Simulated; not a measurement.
# The cost of calculations on CH2FNa

CH2FNa has 5 atoms, and is taken here as neutral and with spin multiplicity 3, which need not be its ground state. A run at the CCSD(T)/def2-TZVPP level (122 basis functions) needed 61 s, on 1 thread of an Arm Neoverse V2. Every run below took under five minutes.

Neighbour distances: Na–F 2.41 Å, C–F 1.36 Å, C–H 1.10 Å. Single points, run with an electronic-structure code. Settings: unrestricted. Hardware for each run: 1 thread of an Arm Neoverse V2.

| Method | Basis | Energy (hartree) | Correlation energy (hartree) | Dipole (D) | Wall time | Notes |
| --- | --- | --- | --- | --- | --- | --- |
| PBE0 | def2-TZVPD (130 functions) | −301.16374 | – | 3.62 | 4.5 s | also forces |
| CCSD(T) | def2-TZVPP (122 functions) | −300.91621 | −0.59709 | – | 61 s | 3 frozen orbitals |

No ratio is drawn from the two times, since the runs differ in settings.

The CCSD(T)/def2-TZVPP run was launched with `dft run input.yaml --threads 1 --pin off --max-ram 2610MiB --events-out events.jsonl --progress --plain --runs-dir runs`.

Each time is the wall time of a single run on a shared host, where other jobs can slow it. The program was a development build of December 2026, and later builds may differ in speed. Unless noted, its times include a search for a lower state from other starts. Results belong to these settings; their convergence is not shown here.
